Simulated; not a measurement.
Sn4O8 at 2 levels of theory: results, times and hardware

Sn4O8 has 12 atoms, and is taken here as neutral and with spin multiplicity 1. A run at the PBE0-D4/def2-SVP level (216 basis functions) finished in 11 s, on 4 threads of an Arm Neoverse V2. Every run below took under a minute.

Neighbour distances: Sn–Sn 3.27 to 3.42 Å, Sn–O 2.07 to 2.39 Å, O–O 1.34 to 1.46 Å. Single points, computed with an electronic-structure code. Settings: def2-SVP (216 functions); no search from other starts; core potential. Each one ran with 4 threads of an Arm Neoverse V2.

Method   Energy (hartree)  HOMO–LUMO gap (eV)  Wall time  Notes
PBE-D4   −1457.96773       0.25                4.2 s      started from an earlier run
PBE0-D4  −1457.87441       1.33                11 s

No cost ratio is given, since the runs differ in settings.

The PBE0-D4 run was launched with:
    dft run in.yaml --threads 4 --pin off --events-out ev --progress --plain --max-ram 6963MiB

Times are wall-clock times, each measured once on a host shared with other jobs, which makes it rough. The program was a development build of December 2026, and later builds may differ in speed. Results belong to these settings; their convergence is not shown here.
